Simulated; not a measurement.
# What PBE and G₀W₀@PBE cost for MgCdTe2

The system is a crystal of composition MgCdTe2. A run at the G₀W₀@PBE level (4 atoms, 4×4×4 k mesh) finished in 14 min, on 2 threads of an Intel Xeon Platinum 8259CL (Cascade Lake).

Cell: 4 atoms, space group R3m, edges of 7.959 Å, angles of 33.7°, 34.51 Å³ per atom. Single points, computed with an electronic-structure code. Settings: no spin polarisation.

| Method | Basis | k mesh | Gap (eV) | Pressure (GPa) | Largest force (eV/Å) | Wall time | Hardware | Notes |
| --- | --- | --- | --- | --- | --- | --- | --- | --- |
| PBE | PAW, 420 eV | 6×6×6 | 1.31 | 0.9 | 0.030 | 15 s | 2 threads, Intel Xeon Platinum 8259CL (Cascade Lake) | also forces, stress and bands on a path |
| PBEsol | PAW, 420 eV | 4×4×4 | 1.20 | −0.8 | 0.087 | 3.0 s | 4 threads, Intel Xeon at 2.5 GHz (Skylake/Cascade Lake) | also forces and stress |
| r²SCAN | PAW, 500 eV | 6×6×6 | 1.84 | 0.0 | 0.001 | 18 s | 2 threads, Intel Xeon Platinum 8259CL (Cascade Lake) | also forces, stress and bands on a path |
| HSE06 | PAW, 420 eV | 4×4×4 | 2.17 | 0.1 | 0.018 | 93 s | 4 threads, Intel Xeon at 2.5 GHz (Skylake/Cascade Lake) | also forces and stress |
| PBE0 | PAW, 420 eV | 4×4×4 | 2.80 | 0.0 | 0.014 | 4.6 min | 2 threads, Intel Xeon Platinum 8259CL (Cascade Lake) | also forces, stress, bands on a path and fields on a grid |
| G₀W₀@PBE | PAW, 420 eV | 4×4×4 | 2.16 | – | – | 14 min | 2 threads, Intel Xeon Platinum 8259CL (Cascade Lake) | 412 empty bands; screening to 120 eV; contour deformation |

On like hardware and at like settings, HSE06 took about 31 times as long as PBEsol. No ratio to PBEsol is drawn for r²SCAN, PBE0 or G₀W₀@PBE, since the runs differ in hardware and settings. The gap is 0.97 eV wider with HSE06 than with PBEsol. The 2.16 eV of G₀W₀@PBE is a quasiparticle gap; its starting point has 1.31 eV.

Starting cell: 4 atoms, space group R3m, edges of 8.022 Å, angles of 33.7°, 35.35 Å³ per atom. Relaxation of cell and atoms, computed with an electronic-structure code. Settings: plane waves to 500 eV with PAW; a 6×6×6 k mesh; no spin polarisation. r²SCAN took 76 s on 2 threads of an Arm Neoverse V1. Result: relaxed volume 34.51 Å³/atom, gap 1.84 eV.

The G₀W₀@PBE run was launched with `dft run input.yaml --threads 2 --pin off --max-ram 2211MiB --backend cpu --events-out ev --progress --plain --runs-dir out`.

Each time is the wall time of a single run on a host shared with other jobs, which makes it rough. The times of the program are those of a development build of December 2026. Gaps are read on the k mesh, which can miss the band edges. The results hold for the settings shown, and need not be converged.
